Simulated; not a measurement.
# What PBE and r²SCAN cost for Ga3Sb

The system is a crystal of composition Ga3Sb. A relaxation of cell and atoms at the r²SCAN level (8 atoms, 6×6×8 k mesh) finished in 2.6 min, on 1 thread of an Intel Xeon 6975P-C (Granite Rapids). Every run below took under five minutes.

Starting cell: 8 atoms, space group P6_3/mmc, edges of 6.361, 6.361 and 5.106 Å, angles of 90°, 90° and 120°, 22.37 Å³ per atom. Relaxations of cell and atoms, run with an electronic-structure code. Settings: a 6×6×8 k mesh; no spin polarisation. Each run used 1 thread of an Intel Xeon 6975P-C (Granite Rapids).
- PBE (plane waves to 420 eV with PAW): 98 s; relaxed volume 21.98 Å³/atom, no gap
- r²SCAN (plane waves to 500 eV with PAW): 2.6 min; relaxed volume 21.09 Å³/atom, no gap

No ratio is drawn from the two times, since the runs differ in settings.

The r²SCAN run was launched with `dft run input.yaml --threads 1 --pin off --max-ram 3072MiB --backend cpu --events-out ev --progress --plain --runs-dir out`.

Times are wall-clock times, each measured once on a host shared with other jobs, which makes it rough. The times of the program are those of a development build of December 2026. The results hold for the settings shown, and need not be converged.
